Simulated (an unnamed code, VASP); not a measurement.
What PBE and HSE06 cost for CaTiN2

The system is a crystal of composition CaTiN2. A run at the HSE06 level (4 atoms, 4×4×4 k mesh) finished in 50 min in VASP, with 1 MPI rank on an Intel Xeon Platinum 8259CL (Cascade Lake).

Cell: 4 atoms, space group P4/mmm, edges of 3.224, 3.224 and 4.450 Å, angles of 90°, 11.57 Å³ per atom. Single points with forces and stress, run with VASP 6.6.1. Settings: no spin polarisation.

Method  Basis                          k mesh  Gap (eV)  Pressure (GPa)  Wall time  Hardware                                                 Notes
PBE     PAW (Ca_sv, N, Ti_sv), 600 eV  4×4×4   none      2.4             17 s       1 MPI rank, Intel Xeon Platinum 8481C (Sapphire Rapids)  also fields on a grid
r²SCAN  PAW (Ca_sv, N, Ti_sv), 660 eV  6×6×4   none      1.4             3.5 min    1 MPI rank, AMD EPYC (Zen 3)
HSE06   PAW (Ca_sv, N, Ti_sv), 520 eV  4×4×4   none      −1.8            50 min     1 MPI rank, Intel Xeon Platinum 8259CL (Cascade Lake)    also fields on a grid

No ratio to PBE is drawn for r²SCAN or HSE06, since the runs differ in hardware and settings. The times of r²SCAN and HSE06 include a first step with PBE, which took 77 s and 22 s.

The cell is the same as above. Single points with forces and stress, run with the unnamed code. Settings: no spin polarisation. Each run used 2 threads of an Arm Neoverse V1.

Method  Basis        k mesh  Gap (eV)  Pressure (GPa)  Notes
PBE     PAW, 420 eV  8×8×6   none      2.1             also bands on a path
r²SCAN  PAW, 500 eV  8×8×6   none      0.0             also bands on a path
HSE06   PAW, 420 eV  6×6×4   none      −2.5

No ratio to PBE is drawn for r²SCAN or HSE06, since the runs differ in settings.

Starting cell: 4 atoms, space group P4/mmm, edges of 3.196, 3.196 and 4.423 Å, angles of 90°, 11.29 Å³ per atom. Relaxation of cell and atoms, run with VASP 6.6.1. Settings: plane waves to 660 eV with PAW (Ca_sv, N, Ti_sv); an 8×8×6 k mesh; no spin polarisation. r²SCAN+rVV10 took 20 min with 1 MPI rank on an Intel Xeon. Result: relaxed volume 11.57 Å³/atom, no gap.

The time of r²SCAN+rVV10 includes a first relaxation with PBE, which took 4.1 min.

Each step of the HSE06 (VASP) run was launched with:
    mpirun -np 1 vasp_std > vasp.out

Each time is the wall time of a single run on a shared host, where other jobs can slow it. The unnamed code was a development build of December 2026. The 4×4×4 mesh is coarse, and a denser one would cost more. Results belong to these settings; their convergence is not shown here.
